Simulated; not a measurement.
# Timings for BSiH4S: PBE, CCSD(T) and more

BSiH4S has 7 atoms, and is taken here as neutral and with spin multiplicity 2. A run at the CCSD(T)/def2-TZVPP level (171 basis functions) finished in 82 s, on 2 threads of an Arm Neoverse V1. Every run below took under five minutes.

Neighbour distances: B–S 1.80 Å, B–Si 1.79 Å, S–H 1.36 Å, B–H 1.28 Å. No bond of normal length joins BSiH3S and H, which come within 3.11 Å. Single points, run with an electronic-structure code. Settings: def2-TZVPP (171 functions); unrestricted. Each one ran with 2 threads of an Arm Neoverse V1.

| Method | Energy (hartree) | Correlation energy (hartree) | Wall time | Notes |
| --- | --- | --- | --- | --- |
| PBE-D4 | −714.38672 | – | 4.0 s |  |
| r²SCAN-D4 | −714.66697 | – | 11 s |  |
| B3LYP-D4 | −714.79132 | – | 5.5 s |  |
| PBE0-D4 | −714.44533 | – | 6.5 s |  |
| ωB97M-V | −714.66656 | – | 17 s |  |
| CCSD(T) | −713.74158 | −0.47353 | 82 s | 11 frozen orbitals |

No ratio to PBE-D4 is drawn for the higher levels, because of different settings or searches for a lower state. ⟨S²⟩ of the unrestricted determinant reaches 1.01, against 0.75 for a pure spin state. The T1 diagnostic reaches 0.048, so coupled cluster is less dependable here than usual.

The CCSD(T) run was launched with `dft run in.yaml --threads 2 --pin off --events-out ev --progress --plain --max-ram 4352MiB`.

Each time is the wall time of a single run on a host shared with other jobs, which makes it rough. The program was a development build of December 2026, and later builds may differ in speed. Unless noted, its times include a search for a lower state from other starts. The results hold for the settings shown, and need not be converged.
